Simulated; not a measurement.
# K8MgZn7F24: results and run times by method

The system is a periodic cell of composition K8MgZn7F24. A run at the r²SCAN level (40 atoms, 1×1×1 shifted k mesh) needed 14 s, on 7 threads of an Arm Neoverse V2.

Starting cell: 40 atoms, edges of 8.090 Å, angles of 90°, 13.24 Å³ per atom. Relaxation of the atoms and part of the cell, run with an electronic-structure code. Further output: populations. Settings: plane waves to 420 eV with PAW; a 1×1×1 shifted k mesh; no spin polarisation; symmetry off. PBEsol took 20 s on 7 threads of an Arm Neoverse V2. Result: relaxed volume 13.23 Å³/atom, gap 5.05 eV.

Another cell: 40 atoms, space group Pm-3m, edges of 8.089 Å, angles of 90°, 13.23 Å³ per atom. Single point with forces, populations and analysis of states, run with an electronic-structure code. Settings: plane waves to 500 eV with PAW; a 1×1×1 shifted k mesh; no spin polarisation; symmetry off. r²SCAN took 14 s on 7 threads of an Arm Neoverse V2. Result: gap 5.94 eV, largest force 0.035 eV/Å.

The r²SCAN run was launched with `dft run in.yaml --threads 7 --pin off --max-ram 13300MiB --runs-dir r --events-out ev --progress --plain`.

Each time is the wall time of a single run on a shared host, where other jobs can slow it. The program was a development build of December 2026, and later builds may differ in speed. Gaps are read on the k mesh, which can miss the band edges. The 1×1×1 mesh is coarse, and a denser one would cost more. Results belong to these settings; their convergence is not shown here.
